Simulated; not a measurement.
# C18H14S2: results and run times by method

C18H14S2 has 34 atoms, and is taken here with a charge of −1 and with spin multiplicity 2. A run at the PBE0-D4/def2-TZVP level (716 basis functions) took 16 s, on one NVIDIA H100 GPU and 2 threads of an AMD EPYC 7R13 (Zen 3). Every run below took under a minute.

Neighbour distances: C–S 1.77 Å, C–C 1.40 to 1.48 Å, S–H 1.36 Å, C–H 1.10 Å. Single points, computed with an electronic-structure code. Settings: def2-TZVP (716 functions); unrestricted; no search from other starts; density fitting. Each one ran with one NVIDIA H100 GPU and 2 threads of an AMD EPYC 7R13 (Zen 3).
- PBE-D4 (started from an earlier run): 16 s; energy −1489.84364 hartree
- PBE0-D4: 16 s; energy −1489.95278 hartree
- ωB97X-V (started from an earlier run): 20 s; energy −1490.69040 hartree

No ratio to PBE-D4 is drawn for PBE0-D4 or ωB97X-V, because of different settings or a start from an earlier run. The highest filled level lies above zero in at least one run, where the extra charge is then held only by the finite basis.

The PBE0-D4 run was launched with `dft run in.yaml --threads 2 --pin off --events-out ev --progress --plain --max-ram 32768MiB --backend cuda --devices 0, --max-vram 18GiB`.

Times are wall-clock times, each measured once on a host shared with other jobs, which makes it rough. Other jobs may have used the GPU too. The times of the program are those of a development build of December 2026. Results belong to these settings; their convergence is not shown here.
